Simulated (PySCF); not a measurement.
# How long does B3LYP take for C7H10GaN?

C7H10GaN (SMILES C=Cc1cc[n+]([GaH3-])cc1) has 19 atoms, and is taken here as neutral and with spin multiplicity 1. An NMR calculation at the B3LYP/pcSseg-1 level (227 basis functions) needed 38 s in PySCF, on 1 thread of an Arm Neoverse V2. Every run below took under a minute.

Neighbour distances include: Ga–N 2.12 Å, C–N 1.33 to 1.34 Å, C–C 1.34 to 1.47 Å, Ga–H 1.58 to 1.59 Å. NMR calculations, run with PySCF 2.14.0 (with in-house routines). Settings: pcSseg-1 (227 functions); density fitting. Each one ran with 1 thread of an Arm Neoverse V2.

| Method | Mean C shielding (ppm) | Mean H shielding (ppm) | HOMO–LUMO gap (eV) | Wall time | Notes |
| --- | --- | --- | --- | --- | --- |
| B3LYP | 38.3 | 24.90 | 4.25 | 38 s |  |
| PBE0 | 42.8 | 24.64 | 5.35 | 41 s | continuum solvent, tetrahydrofuran |

No cost ratio is given, since the runs differ in settings.

Times are wall-clock times, each measured once on a host shared with other jobs, which makes it rough. The results hold for the settings shown, and need not be converged.
